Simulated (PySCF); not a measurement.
# The cost of calculations on C5H7ClN

C5H7ClN (SMILES CC(C)[C-](Cl)C#N) has 14 atoms, and is taken here with a charge of −1 and with spin multiplicity 1. An NMR calculation at the HSE06/pcSseg-1 level (161 basis functions) needed 35 s in PySCF, on 1 thread of an Arm Neoverse V1.

Neighbour distances: C–Cl 1.82 Å, C–N 1.17 Å, C–C 1.37 to 1.54 Å, C–H 1.09 to 1.10 Å. NMR calculations, run with PySCF 2.14.0 (with in-house routines). Settings: pcSseg-1 (161 functions); density fitting. Each one ran with 1 thread of an Arm Neoverse V1.
- HSE06: 35 s; mean C shielding 122.9 ppm, mean H shielding 30.53 ppm, HOMO–LUMO gap 4.12 eV
- PBE0 (also field gradients and a triplet excitation): 21 s; mean C shielding 123.8 ppm, mean H shielding 30.54 ppm, HOMO–LUMO gap 4.89 eV

No ratio is drawn from the two times, since the runs differ in settings.

Each time is the wall time of a single run on a host shared with other jobs, which makes it rough. The results hold for the settings shown, and need not be converged.
